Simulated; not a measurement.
# The cost of calculations on C3H6OSSi

C3H6OSSi (SMILES C=C=C(O)[SiH2]S) has 12 atoms, and is taken here as neutral and with spin multiplicity 1. A run at the CCSD(T)/def2-TZVPP level (292 basis functions) needed 4.5 min, on 4 threads of an Intel Xeon Platinum 8259CL (Cascade Lake).

Neighbour distances include: Si–S 2.13 Å, Si–C 1.87 Å, C–O 1.37 Å, C–C 1.30 to 1.31 Å. Single points, run with an electronic-structure code. Each run used 4 threads of an Intel Xeon Platinum 8259CL (Cascade Lake).

| Method | Basis | Energy (hartree) | Correlation energy (hartree) | HOMO–LUMO gap (eV) | Dipole (D) | Wall time | Notes |
| --- | --- | --- | --- | --- | --- | --- | --- |
| PBE-D4 | def2-TZVPP (292 functions) | −880.35642 | – | 4.08 | 2.50 | 4.6 s | also forces |
| r²SCAN-D4 | def2-TZVPP (292 functions) | −880.74173 | – | 4.54 | 2.61 | 7.5 s | also forces |
| B3LYP-D4 | def2-TZVPP (292 functions) | −880.96119 | – | 5.83 | 2.59 | 9.0 s | also forces |
| PBE0-D4 | def2-TZVPP (292 functions) | −880.42306 | – | 6.26 | – | 5.5 s |  |
| ωB97X-V | def2-TZVPP (292 functions) | −880.72967 | – | 10.72 | – | 13 s |  |
| B2PLYP | def2-TZVPP (292 functions) | −880.49633 | – | – | – | 11 s | 14 frozen orbitals |
| MP2 | def2-QZVPP (548 functions) | −879.59303 | −1.07842 | – | – | 39 s | 14 frozen orbitals |
| CCSD(T) | def2-TZVPP (292 functions) | −879.59001 | −1.10402 | – | – | 4.5 min | 14 frozen orbitals |

On like hardware and at like settings, r²SCAN-D4/def2-TZVPP took about 1.6 times as long as PBE-D4/def2-TZVPP, and B3LYP-D4/def2-TZVPP about 2.0 times. No ratio to PBE-D4/def2-TZVPP is drawn for the other higher levels, since the runs differ in settings.

The CCSD(T)/def2-TZVPP run was launched with `dft run in.yaml --threads 4 --pin off --events-out ev --progress --plain --max-ram 10444MiB`.

Times are wall-clock times, each measured once on a shared host, where other jobs can slow it. The program was a development build of December 2026, and later builds may differ in speed. Unless noted, its times include a search for a lower state from other starts. Results belong to these settings; their convergence is not shown here.
